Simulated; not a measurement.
# Al3N3H6F6 at 4 levels of theory: results, times and hardware

Al3N3H6F6 has 18 atoms, and is taken here with a charge of +1 and with spin multiplicity 2. A run at the PBE0-D4/def2-TZVP level (426 basis functions) finished in 64 s, on 4 threads of an Arm Neoverse V1. Every run below took under ten minutes.

Neighbour distances: Al–F 1.67 to 1.68 Å, Al–N 1.92 to 1.93 Å, N–H 1.03 Å. Single points, computed with an electronic-structure code. Settings: def2-TZVP (426 functions); unrestricted; no search from other starts. Each run used 4 threads of an Arm Neoverse V1.

| Method | Energy (hartree) | Wall time | Notes |
| --- | --- | --- | --- |
| PBE-D4 | −1493.78978 | 37 s | started from an earlier run |
| revPBE-D4 | −1494.55640 | 36 s | started from an earlier run |
| PBE0-D4 | −1493.83048 | 64 s |  |

No ratio to PBE-D4 is drawn for PBE0-D4, since the runs differ in settings.

The starting geometry is the same as above. Geometry optimisation, run with an electronic-structure code. Settings: def2-SVP (210 functions); unrestricted; no search from other starts. r²SCAN-D4 took 6.7 min on 4 threads of an Arm Neoverse V1. Result: energy −1493.41466 hartree.

The PBE0-D4/def2-TZVP run was launched with `dft run in.yaml --threads 4 --pin off --events-out ev --progress --plain --max-ram 6963MiB`.

Times are wall-clock times, each measured once on a shared host, where other jobs can slow it. The times of the program are those of a development build of December 2026. The results hold for the settings shown, and need not be converged.
